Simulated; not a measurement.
# What CAM-B3LYP and BHLYP cost for BSnN2H7O

BSnN2H7O has 12 atoms, and is taken here with a charge of +1 and with spin multiplicity 2. A run at the BHLYP-D4/def2-TZVPD level (270 basis functions) needed 17 s, on 4 threads of an Arm Neoverse V2.

Neighbour distances include: Sn–O 1.95 Å, Sn–N 2.01 to 2.05 Å, B–N 1.39 Å, Sn–H 1.70 Å. Single points with forces, run with an electronic-structure code. Settings: core potential. Each run used 4 threads of an Arm Neoverse V2.
- BHLYP-D4 (def2-TZVPD, 270 functions; restricted open-shell): 17 s; energy −427.70235 hartree
- CAM-B3LYP-D3(BJ) (def2-mTZVP, 138 functions; unrestricted; no search from other starts): 3.5 s; energy −427.74719 hartree

No cost ratio is given, since the runs differ in settings.

The BHLYP-D4/def2-TZVPD run was launched with `dft run in.yaml --threads 4 --pin off --events-out ev --progress --plain --max-ram 10444MiB`.

Each time is the wall time of a single run on a shared host, where other jobs can slow it. The program was a development build of December 2026, and later builds may differ in speed. Unless noted, its times include a search for a lower state from other starts. Results belong to these settings; their convergence is not shown here.
